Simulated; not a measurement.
# Timings for CH6GeO: BLYP, CCSD(T) and more

CH6GeO (SMILES O[CH2][GeH3]) has 9 atoms, and is taken here as neutral and with spin multiplicity 1. A run at the CCSD(T)/def2-TZVPP level (194 basis functions) needed 31 s, on 2 threads of an AMD EPYC 9R45 (Zen 5). Every run below took under a minute.

Neighbour distances include: Ge–C 1.97 Å, C–O 1.41 Å, Ge–H 1.54 Å, O–H 0.96 Å. Single points, computed with an electronic-structure code. Hardware for each run: 2 threads of an AMD EPYC 9R45 (Zen 5).

| Method | Basis | Energy (hartree) | Correlation energy (hartree) | HOMO–LUMO gap (eV) | Dipole (D) | Wall time | Notes |
| --- | --- | --- | --- | --- | --- | --- | --- |
| BLYP-D4 | def2-TZVPP (194 functions) | −2193.98736 | – | 6.16 | – | 1.0 s |  |
| revPBE-D4 | def2-TZVPP (194 functions) | −2193.78230 | – | 6.27 | – | 1.0 s |  |
| B97M-V | def2-TZVPP (194 functions) | −2193.55446 | – | 7.01 | – | 3.7 s |  |
| r²SCAN-D4 | def2-TZVPP (194 functions) | −2193.89167 | – | 7.23 | 1.87 | 2.1 s | also forces |
| CAM-B3LYP-D4 | def2-TZVPP (194 functions) | −2194.04202 | – | 11.10 | – | 1.6 s |  |
| HSE06-D4 | def2-TZVPP (194 functions) | −2193.56798 | – | 8.03 | – | 1.4 s |  |
| PBE0-D4 | def2-TZVPP (194 functions) | −2193.57413 | – | 8.81 | – | 1.2 s |  |
| B2PLYP | def2-TZVPP (194 functions) | −2193.50469 | – | – | – | 2.2 s | 11 frozen orbitals |
| MP2 | def2-QZVPP (383 functions) | −2192.64195 | −0.98071 | – | – | 9.5 s | 11 frozen orbitals |
| RPA@PBE | def2-TZVPP (194 functions) | −2192.67469 | −1.11136 | – | – | 2.2 s | 11 frozen orbitals |
| CCSD(T) | def2-TZVPP (194 functions) | −2192.35130 | −0.73800 | – | – | 31 s | 11 frozen orbitals |

At the same numerical settings on the same kind of machine, B2PLYP/def2-TZVPP took about 2.2 times as long as BLYP-D4/def2-TZVPP, RPA@PBE/def2-TZVPP about 2.2 times and CCSD(T)/def2-TZVPP about 31 times. No ratio to BLYP-D4/def2-TZVPP is drawn for r²SCAN-D4/def2-TZVPP or MP2/def2-QZVPP, since the runs differ in settings.

The CCSD(T)/def2-TZVPP run was launched with `dft run in.yaml --threads 2 --pin off --events-out ev --progress --plain --max-ram 4352MiB`.

Each time is the wall time of a single run on a host shared with other jobs, which makes it rough. The times of the program are those of a development build of December 2026. Unless noted, its times include a search for a lower state from other starts. Results belong to these settings; their convergence is not shown here.
